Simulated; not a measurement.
# CH5FNO at 3 levels of theory: results, times and hardware

CH5FNO (SMILES [NH3+]C(O)F) has 9 atoms, and is taken here with a charge of +1 and with spin multiplicity 1. A run at the CCSD(T)/def2-TZVP level (154 basis functions) took 29 s, on 2 threads of an Arm Neoverse V2. Every run below took under a minute.

Neighbour distances include: C–F 1.34 Å, C–O 1.34 Å, C–N 1.51 Å, O–H 0.97 Å. Single points, computed with an electronic-structure code. Each one ran with 2 threads of an Arm Neoverse V2.
- PBE0 (def2-TZVPD, 199 functions; also forces): 3.3 s; energy −270.50794 hartree, HOMO–LUMO gap 10.07 eV
- CCSD(T) (def2-TZVP, 154 functions; 4 frozen orbitals): 29 s; energy −270.31081 hartree, correlation energy −0.90261 hartree

No cost ratio is given, since the runs differ in settings.

Another geometry was used too. Neighbour distances include: C–F 1.35 Å, C–O 1.34 Å, C–N 1.51 Å, O–H 0.97 Å. Single point, run with an electronic-structure code. Settings: def2-SVP (81 functions); no search from other starts. r²SCAN-D4 took 1.0 s on 2 threads of an Arm Neoverse V2. Result: energy −270.33308 hartree.

The CCSD(T)/def2-TZVP run was launched with `dft run input.yaml --threads 2 --pin off --max-ram 4350MiB --events-out events.jsonl --progress --plain --runs-dir runs`.

Times are wall-clock times, each measured once on a shared host, where other jobs can slow it. The times of the program are those of a development build of December 2026. Unless noted, its times include a search for a lower state from other starts. Results belong to these settings; their convergence is not shown here.
